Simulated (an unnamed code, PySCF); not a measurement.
# How long does CCSD(T) take for C5H2ClFOS?

C5H2ClFOS (SMILES O=C(Cl)c1sccc1F) has 11 atoms, and is taken here as neutral and with spin multiplicity 1. A run at the CCSD(T)/def2-SVP level (144 basis functions) took 40 s in the unnamed code, on 4 threads of an Arm Neoverse V1.

Neighbour distances include: C–Cl 1.83 Å, C–S 1.72 to 1.75 Å, C–F 1.33 Å, C–O 1.20 Å. Single points, computed with the unnamed code. Each one ran with 4 threads of an Arm Neoverse V1.
- MP2 (def2-TZVPP, 329 functions; 17 frozen orbitals): 13 s; energy −1223.58798 hartree, correlation energy −1.61804 hartree
- CCSD(T) (def2-SVP, 144 functions; 17 frozen orbitals): 40 s; energy −1222.60400 hartree, correlation energy −1.36247 hartree

No ratio is drawn from the two times, since the runs differ in settings.

Another geometry was used too. Neighbour distances include: C–Cl 1.78 Å, C–S 1.71 to 1.73 Å, C–F 1.33 Å, C–O 1.19 Å. TDDFT calculation with polarisability, computed with PySCF 2.14.0 (with in-house routines). Settings: def2-SVPD (216 functions); density fitting; CAM-B3LYP (8 singlets and 3 triplets). Result: lowest singlet excitation 4.69 eV, HOMO–LUMO gap 7.67 eV.

Another geometry was used too. Neighbour distances include: C–Cl 1.77 Å, C–S 1.71 to 1.74 Å, C–F 1.33 Å, C–O 1.19 Å. Single point, run with the unnamed code. Settings: def2-SVP (144 functions); no search from other starts. r²SCAN-D4 took 2.1 s on 4 threads of an Arm Neoverse V1. Result: energy −1224.40482 hartree.

The CCSD(T)/def2-SVP run was launched with `dft run input.yaml --threads 4 --pin off --max-ram 7830MiB --events-out events.jsonl --progress --plain --runs-dir runs`.

Each time is the wall time of a single run on a shared host, where other jobs can slow it. The times of the unnamed code are those of a development build of December 2026. Unless noted, its times include a search for a lower state from other starts. Results belong to these settings; their convergence is not shown here.
